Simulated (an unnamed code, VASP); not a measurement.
# Li4Si: results and run times by method

The system is a crystal of composition Li4Si. A run at the r²SCAN level (10 atoms, 6×6×8 k mesh) needed 40 min in VASP, with 1 MPI rank on an AMD EPYC (Zen 5).

Starting cell: 10 atoms, space group P4/mnc, edges of 5.758, 5.758 and 4.503 Å, angles of 90°, 14.93 Å³ per atom. Relaxation of cell and atoms, computed with the unnamed code. Settings: plane waves to 420 eV with PAW; a 6×6×8 k mesh; no spin polarisation; PBE. Result: relaxed volume 14.99 Å³/atom, no gap.

Another cell: 10 atoms, space group P4/mnc, edges of 5.776, 5.776 and 4.492 Å, angles of 90°, 14.99 Å³ per atom. Single point with forces and stress, run with VASP 6.6.1. Settings: plane waves to 830 eV with PAW (Li_sv, Si); a 6×6×8 k mesh; no spin polarisation. r²SCAN took 40 min with 1 MPI rank on an AMD EPYC (Zen 5). Result: no gap, pressure −0.3 GPa, largest force 0.013 eV/Å.

The time of r²SCAN includes a first step with PBE, which took 4.7 min.

Each step of the r²SCAN run was launched with `mpirun -np 1 vasp_std > vasp.out`.

Times are wall-clock times, each measured once on a host shared with other jobs, which makes it rough. Results belong to these settings; their convergence is not shown here.
